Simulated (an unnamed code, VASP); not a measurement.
LiLaTe2 at 2 levels of theory: results, times and hardware

The system is a crystal of composition LiLaTe2. A run at the HSE06 level (4 atoms, 4×4×2 k mesh) needed 25 s in the unnamed code, on 4 threads of an Intel Xeon 6975P-C (Granite Rapids).

Cell: 4 atoms, space group P4/mmm, edges of 4.584, 4.584 and 6.255 Å, angles of 90°, 32.86 Å³ per atom. Single points with forces and stress, computed with the unnamed code. Settings: no spin polarisation. Each one ran with 4 threads of an Intel Xeon 6975P-C (Granite Rapids).

Method  Basis        k mesh  Gap (eV)  Pressure (GPa)  Wall time  Notes
r²SCAN  PAW, 500 eV  4×4×4   0.43      0.1             2.6 s
HSE06   PAW, 420 eV  4×4×2   0.55      −0.2            25 s       also fields on a grid

No ratio is drawn from the two times, since the runs differ in settings.

The starting cell is the same as above. Relaxation of cell and atoms, computed with VASP 6.6.1. Settings: plane waves to 750 eV with PAW (La, Li_sv, Te); a 4×4×4 k mesh; no spin polarisation. HSE06 result: relaxed volume 32.36 Å³/atom, gap 0.61 eV.

HSE06 includes a first relaxation with PBE.

The HSE06 (unnamed code) run was launched with:
    dft run input.yaml --threads 4 --pin off --max-ram 3686MiB --backend cpu --events-out ev --progress --plain --runs-dir out

Times are wall-clock times, each measured once on a host shared with other jobs, which makes it rough. The times of the unnamed code are those of a development build of December 2026. Gaps are read on the k mesh, which can miss the band edges. Results belong to these settings; their convergence is not shown here.
